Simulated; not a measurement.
# GeSiO4 at 4 levels of theory: results, times and hardware

The system is a crystal of composition GeSiO4. A run at the HSE06 level (12 atoms, 4×4×4 k mesh) took 45 s, on one NVIDIA H100 GPU and 2 threads of an AMD EPYC 7R13 (Zen 3). Every run below took under a minute.

Cell: 12 atoms, space group Pnc2, edges of 4.631, 4.193 and 5.176 Å, angles of 90°, 8.38 Å³ per atom. Single points with forces, stress and bands on a path, computed with an electronic-structure code. Settings: no spin polarisation. Each run used one NVIDIA H100 GPU and 2 threads of an AMD EPYC 7R13 (Zen 3).

| Method | Basis | k mesh | Gap (eV) | Pressure (GPa) | Largest force (eV/Å) | Wall time |
| --- | --- | --- | --- | --- | --- | --- |
| PBE | PAW, 420 eV | 6×6×6 | 3.52 | 10.5 | 0.199 | 2.6 s |
| r²SCAN | PAW, 500 eV | 6×6×6 | 4.28 | 0.0 | 0.001 | 2.9 s |
| HSE06 | PAW, 420 eV | 4×4×4 | 5.47 | −1.7 | 0.071 | 45 s |
| PBE0 | PAW, 420 eV | 4×4×4 | 6.22 | −1.8 | 0.069 | 52 s |

No ratio to PBE is drawn for r²SCAN, HSE06 or PBE0, since the runs differ in settings.

Starting cell: 12 atoms, space group Pnc2, edges of 4.686, 4.246 and 5.242 Å, angles of 90°, 8.69 Å³ per atom. Relaxation of cell and atoms, run with an electronic-structure code. Further output: fields on a grid. Settings: plane waves to 500 eV with PAW; a 6×6×4 k mesh; no spin polarisation. r²SCAN took 6.4 s on one NVIDIA H100 GPU and 2 threads of an AMD EPYC 7R13 (Zen 3). Result: relaxed volume 8.38 Å³/atom, gap 4.28 eV.

Each time is the wall time of a single run on a shared host, where other jobs can slow it. Other jobs may have used the GPU too. The times of the program are those of a development build of December 2026. Gaps are read on the k mesh, which can miss the band edges. Results belong to these settings; their convergence is not shown here.
